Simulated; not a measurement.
# Timings for C2W2: PBE, PBE0 and more

C2W2 has 4 atoms, and is taken here with a charge of −1 and with spin multiplicity 2. A run at the PBE0-D4/def2-TZVPD level (160 basis functions) took 12 s, on 4 threads of an Arm Neoverse V1, building on an earlier run. Every run below took under a minute.

Neighbour distances: W–W 2.57 Å, W–C 1.86 Å. Single points, run with an electronic-structure code. Settings: def2-TZVPD (160 functions); unrestricted; no search from other starts; core potential; started from an earlier run. Hardware for each run: 4 threads of an Arm Neoverse V1.
- PBE-D4: 6.5 s; energy −210.28461 hartree
- r²SCAN-D4: 21 s; energy −210.30292 hartree
- PBE0-D4: 12 s; energy −210.15279 hartree

No ratio to PBE-D4 is drawn for r²SCAN-D4 or PBE0-D4, because of a start from an earlier run. The highest filled level lies above zero in at least one run, where the extra charge is then held only by the finite basis. ⟨S²⟩ of the unrestricted determinant reaches 1.89, against 0.75 for a pure spin state.

The PBE0-D4 run was launched with `dft run in.yaml --threads 4 --pin off --events-out ev --progress --plain --max-ram 3916MiB`.

Times are wall-clock times, each measured once on a shared host, where other jobs can slow it. The program was a development build of December 2026, and later builds may differ in speed. Results belong to these settings; their convergence is not shown here.
